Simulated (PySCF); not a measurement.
# What LC-ωPBE and PBE0 cost for GePH2O4F

GePH2O4F (SMILES O=P(O)(O)[O][Ge][F]) has 9 atoms, and is taken here as neutral and with spin multiplicity 1. An NMR calculation at the PBE0/pcSseg-1 level (160 basis functions) finished in 32 s in PySCF, on 1 thread of an Intel Xeon Platinum 8175M (Skylake).

Neighbour distances: Ge–F 1.79 Å, Ge–O 1.78 Å, P–O 1.46 to 1.61 Å, O–H 0.96 Å. NMR calculations, run with PySCF 2.14.0 (with in-house routines). Settings: density fitting. Hardware for each run: 1 thread of an Intel Xeon Platinum 8175M (Skylake).
- LC-ωPBE (STO-3G, 54 functions; continuum solvent, cyclohexane): 13 s; mean H shielding 32.17 ppm, HOMO–LUMO gap 9.48 eV
- PBE0 (pcSseg-1, 160 functions; also field gradients): 32 s; mean H shielding 27.37 ppm, HOMO–LUMO gap 5.28 eV

No cost ratio is given, since the runs differ in settings.

Times are wall-clock times, each measured once on a host shared with other jobs, which makes it rough. Results belong to these settings; their convergence is not shown here.
